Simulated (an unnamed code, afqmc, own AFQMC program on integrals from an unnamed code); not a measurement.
The cost of calculations on AlB

AlB has 2 atoms, and is taken here with a charge of −1 and with spin multiplicity 4, which need not be its ground state. A run at the full CI/aug-cc-pVDZ level (50 basis functions) finished in 5.5 min in the unnamed code, on one NVIDIA H100 GPU and 5 threads of an AMD EPYC 7R13 (Zen 3).

Neighbour distances: Al–B 2.06 Å. The geometry need not be a minimum. Single points, computed with the unnamed code.

Method    Basis                       Energy (hartree)  Correlation energy (hartree)  Wall time  Hardware                                            Notes
BLYP      aug-cc-pVTZ (96 functions)  −267.15429        –                             4.9 s      1 × NVIDIA H100 + 2 threads, AMD EPYC 7R13 (Zen 3)  unrestricted
PBE       aug-cc-pVTZ (96 functions)  −266.98756        –                             3.8 s      1 × NVIDIA H100 + 2 threads, AMD EPYC 7R13 (Zen 3)  unrestricted
r²SCAN    aug-cc-pVTZ (96 functions)  −267.11931        –                             2.0 s      1 × NVIDIA H100 + 2 threads, AMD EPYC 7R13 (Zen 3)  unrestricted; also forces
HF        aug-cc-pVDZ (50 functions)  −266.48535        –                             1.3 s      1 thread, AMD EPYC 7R13 (Zen 3)                     unrestricted
B3LYP     aug-cc-pVTZ (96 functions)  −267.18297        –                             2.0 s      1 × NVIDIA H100 + 2 threads, AMD EPYC 7R13 (Zen 3)  unrestricted
HSE06     aug-cc-pVDZ (50 functions)  −266.99445        –                             1.6 s      1 thread, Arm Neoverse V1                           unrestricted
ωB97M-V   aug-cc-pVTZ (96 functions)  −267.12988        –                             2.5 s      1 × NVIDIA H100 + 2 threads, AMD EPYC 7R13 (Zen 3)  unrestricted; also forces
B2PLYP    aug-cc-pVTZ (96 functions)  −267.01328        –                             2.5 s      1 × NVIDIA H100 + 2 threads, AMD EPYC 7R13 (Zen 3)  6 frozen orbitals; unrestricted
MP2       aug-cc-pVDZ (50 functions)  −266.60019        −0.11623                      0.33 s     1 thread, Arm Neoverse V1                           no frozen orbitals; restricted open-shell; no search from other starts
RPA@PBE   aug-cc-pVTZ (96 functions)  −266.76010        −0.28648                      5.5 s      1 × NVIDIA H100 + 2 threads, AMD EPYC 7R13 (Zen 3)  6 frozen orbitals; unrestricted
CCSD(T)   aug-cc-pVTZ (96 functions)  −266.65803        −0.16404                      5.5 s      1 × NVIDIA H100 + 2 threads, AMD EPYC 7R13 (Zen 3)  6 frozen orbitals; unrestricted; also forces
CCSDT     aug-cc-pVDZ (50 functions)  −266.63418        −0.15021                      17 s       1 thread, Arm Neoverse V1                           6 frozen orbitals; restricted open-shell; no search from other starts
CCSDT(Q)  aug-cc-pVTZ (96 functions)  −266.66119        −0.16720                      8.5 s      1 × NVIDIA H100 + 2 threads, AMD EPYC 7R13 (Zen 3)  6 frozen orbitals; unrestricted
CCSDTQ    aug-cc-pVDZ (50 functions)  −266.63498        −0.14962                      24 s       1 × NVIDIA H100 + 5 threads, AMD EPYC 7R13 (Zen 3)  6 frozen orbitals; unrestricted
full CI   aug-cc-pVDZ (50 functions)  −266.63501        –                             5.5 min    1 × NVIDIA H100 + 5 threads, AMD EPYC 7R13 (Zen 3)  6 frozen orbitals; restricted open-shell

No ratio to PBE/aug-cc-pVTZ is drawn for the higher levels, because of different hardware or settings or searches for a lower state. The highest filled level lies above zero in at least one run, where the extra charge is then held only by the finite basis. CCSDT(Q)/aug-cc-pVTZ lies 3.16 millihartree below CCSD(T)/aug-cc-pVTZ. The T1 diagnostic reaches 0.069, so coupled cluster is less dependable here than usual.

Another geometry was used too. Neighbour distances: Al–B 2.02 Å. Single point, run with afqmc (an in-house AFQMC program). Settings: aug-cc-pVDZ (50 functions); unrestricted; 7 correlated electrons; integrals made beforehand. AFQMC/CISD (phaseless, with the CISD trial state; statistical error 0.14 millihartree) result: energy −266.63166 hartree.

Another geometry was used too. Neighbour distances: Al–B 2.28 Å. The geometry need not be a minimum. Single points, run with the unnamed code. Settings: aug-cc-pVDZ (50 functions). Hardware for each run: 1 thread of an Arm Neoverse V1.

Method         Energy (hartree)  Wall time  Notes
PBE            −266.97422        5.5 s      unrestricted
MRCISD+Q(5,5)  −266.62676        4.5 s      frozen core; restricted open-shell

No ratio is drawn from the two times, since the runs differ in settings. The highest filled level lies above zero in at least one run, where the extra charge is then held only by the finite basis.

The full CI/aug-cc-pVDZ run was launched with:
    dft run in.yaml --threads 5 --pin off --events-out ev --progress --plain --max-ram 130560MiB --backend cuda --devices 0, --max-vram 75GiB

Times are wall-clock times, each measured once on a shared host, where other jobs can slow it. Other jobs may have used the GPU too. The times of the unnamed code are those of a development build of December 2026. Unless noted, its times include a search for a lower state from other starts. The results hold for the settings shown, and need not be converged.
